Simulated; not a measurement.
# Timings for C2H9BOSi: PBE, CCSD(T) and more

C2H9BOSi has 14 atoms, and is taken here as neutral and with spin multiplicity 1. A run at the CCSD(T)/def2-TZVPP level (292 basis functions) needed 4.6 min, on 4 threads of an Arm Neoverse V2. Every run below took under five minutes.

Neighbour distances include: B–Si 2.08 Å, C–O 1.33 Å, C–C 1.49 Å, B–C 1.49 Å. Single points, run with an electronic-structure code. Hardware for each run: 4 threads of an Arm Neoverse V2.

| Method | Basis | Energy (hartree) | Correlation energy (hartree) | HOMO–LUMO gap (eV) | Dipole (D) | Wall time | Notes |
| --- | --- | --- | --- | --- | --- | --- | --- |
| PBE-D4 | def2-TZVPP (292 functions) | −470.85942 | – | 3.99 | 3.87 | 3.0 s | also forces |
| r²SCAN-D4 | def2-TZVPP (292 functions) | −471.10991 | – | 4.38 | 3.96 | 6.0 s | also forces |
| B3LYP-D4 | def2-TZVPP (292 functions) | −471.28932 | – | 5.51 | 3.95 | 6.0 s | also forces |
| PBE0-D4 | def2-TZVPP (292 functions) | −470.90636 | – | 5.91 | – | 3.5 s |  |
| ωB97X-V | def2-TZVPP (292 functions) | −471.13551 | – | 10.17 | – | 9.0 s |  |
| B2PLYP | def2-TZVPP (292 functions) | −470.95596 | – | – | – | 7.0 s | 9 frozen orbitals |
| MP2 | def2-QZVPP (568 functions) | −470.39363 | −0.89347 | – | – | 36 s | 9 frozen orbitals |
| CCSD(T) | def2-TZVPP (292 functions) | −470.40982 | −0.92725 | – | – | 4.6 min | 9 frozen orbitals |

With matching settings and hardware, r²SCAN-D4/def2-TZVPP took about 2.0 times as long as PBE-D4/def2-TZVPP, and B3LYP-D4/def2-TZVPP about 2.0 times. No ratio to PBE-D4/def2-TZVPP is drawn for the other higher levels, since the runs differ in settings.

The CCSD(T)/def2-TZVPP run was launched with `dft run in.yaml --threads 4 --pin off --events-out ev --progress --plain --max-ram 10444MiB`.

Times are wall-clock times, each measured once on a host shared with other jobs, which makes it rough. The times of the program are those of a development build of December 2026. Unless noted, its times include a search for a lower state from other starts. Results belong to these settings; their convergence is not shown here.
